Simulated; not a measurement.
# What HF and r²SCAN cost for C5H7BO2

C5H7BO2 (SMILES COC1=CBC=C1O) has 15 atoms, and is taken here as neutral and with spin multiplicity 1. A run at the r²SCAN-D4/def2-SVP level (147 basis functions) took 1.8 s, on 2 threads of an Intel Xeon 6975P-C (Granite Rapids).

Neighbour distances include: C–O 1.34 to 1.41 Å, C–C 1.34 to 1.51 Å, B–C 1.55 to 1.56 Å, O–H 0.97 Å. Single points, run with an electronic-structure code. Hardware for each run: 2 threads of an Intel Xeon 6975P-C (Granite Rapids).
- r²SCAN-D4 (def2-SVP, 147 functions; no search from other starts): 1.8 s; energy −369.50270 hartree, HOMO–LUMO gap 2.15 eV
- HF (STO-3G, 47 functions): 0.28 s; energy −363.09464 hartree

No cost ratio is given, since the runs differ in settings.

The r²SCAN-D4/def2-SVP run was launched with `dft run input.yaml --threads 2 --pin off --max-ram 5220MiB --events-out events.jsonl --progress --plain --runs-dir runs`.

Each time is the wall time of a single run on a shared host, where other jobs can slow it. The program was a development build of December 2026, and later builds may differ in speed. Unless noted, its times include a search for a lower state from other starts. Results belong to these settings; their convergence is not shown here.
